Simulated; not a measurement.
# How long does CCSD(T) take for CH5BNS?

CH5BNS has 9 atoms, and is taken here with a charge of +1 and with spin multiplicity 1. A run at the CCSD(T)/def2-TZVPP level (205 basis functions) needed 66 s, on 2 threads of an Arm Neoverse V1.

Neighbour distances include: N–S 1.82 Å, B–N 1.48 Å, B–C 1.36 Å, S–H 1.35 Å. Single points, computed with an electronic-structure code. Settings: def2-TZVPP (205 functions). Each run used 2 threads of an Arm Neoverse V1.

| Method | Energy (hartree) | Correlation energy (hartree) | HOMO–LUMO gap (eV) | Wall time | Notes |
| --- | --- | --- | --- | --- | --- |
| PBE-D4 | −518.28747 | – | – | 2.2 s |  |
| r²SCAN-D4 | −518.51306 | – | – | 4.2 s |  |
| B3LYP-D4 | −518.65159 | – | – | 2.8 s |  |
| PBE0-D4 | −518.32916 | – | 4.72 | 2.9 s |  |
| ωB97M-V | −518.53701 | – | – | 8.5 s |  |
| CCSD(T) | −517.87746 | −0.70571 | – | 66 s | 8 frozen orbitals |

With matching settings and hardware, r²SCAN-D4 took about 1.9 times as long as PBE-D4, ωB97M-V about 3.9 times and CCSD(T) about 30 times.

The CCSD(T) run was launched with `dft run in.yaml --threads 2 --pin off --events-out ev --progress --plain --max-ram 4352MiB`.

Times are wall-clock times, each measured once on a host shared with other jobs, which makes it rough. The program was a development build of December 2026, and later builds may differ in speed. Unless noted, its times include a search for a lower state from other starts. Results belong to these settings; their convergence is not shown here.
